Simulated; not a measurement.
# What PBE and CCSD(T) cost for Ti2O4

Ti2O4 has 6 atoms, and is taken here with a charge of +1 and with spin multiplicity 2. A run at the CCSD(T)/def2-SVP level (118 basis functions) took 2.1 min, on 4 threads of an Arm Neoverse V2, building on an earlier run.

Neighbour distances: Ti–Ti 2.41 Å, Ti–O 1.81 to 2.60 Å, O–O 1.39 Å. Single points, computed with an electronic-structure code. Settings: unrestricted; no search from other starts; started from an earlier run. Each one ran with 4 threads of an Arm Neoverse V2.

| Method | Basis | Energy (hartree) | Correlation energy (hartree) | Wall time | Notes |
| --- | --- | --- | --- | --- | --- |
| PBE-D4 | def2-TZVP (214 functions) | −1999.14735 | – | 6.5 s | also forces |
| B97M-V | def2-TZVP (214 functions) | −1999.32390 | – | 22 s |  |
| r²SCAN-D4 | def2-TZVP (214 functions) | −1999.66478 | – | 15 s |  |
| BHLYP-D4 | def2-TZVP (214 functions) | −1999.55806 | – | 34 s |  |
| LC-ωPBE | def2-TZVP (214 functions) | −1999.24217 | – | 21 s |  |
| PBE0-D4 | def2-TZVP (214 functions) | −1999.10365 | – | 13 s |  |
| MP2 | def2-TZVP (214 functions) | −1997.88797 | −1.69536 | 12 s | 14 frozen orbitals |
| CCSD(T) | def2-SVP (118 functions) | −1996.99069 | −1.41304 | 2.1 min | 14 frozen orbitals |

No ratio to PBE-D4/def2-TZVP is drawn for the higher levels, since the runs differ in settings. The T1 diagnostic reaches 0.049, so coupled cluster is less dependable here than usual.

The CCSD(T)/def2-SVP run was launched with `dft run in.yaml --threads 4 --pin off --events-out ev --progress --plain --max-ram 4787MiB`.

Each time is the wall time of a single run on a shared host, where other jobs can slow it. The times of the program are those of a development build of December 2026. The results hold for the settings shown, and need not be converged.
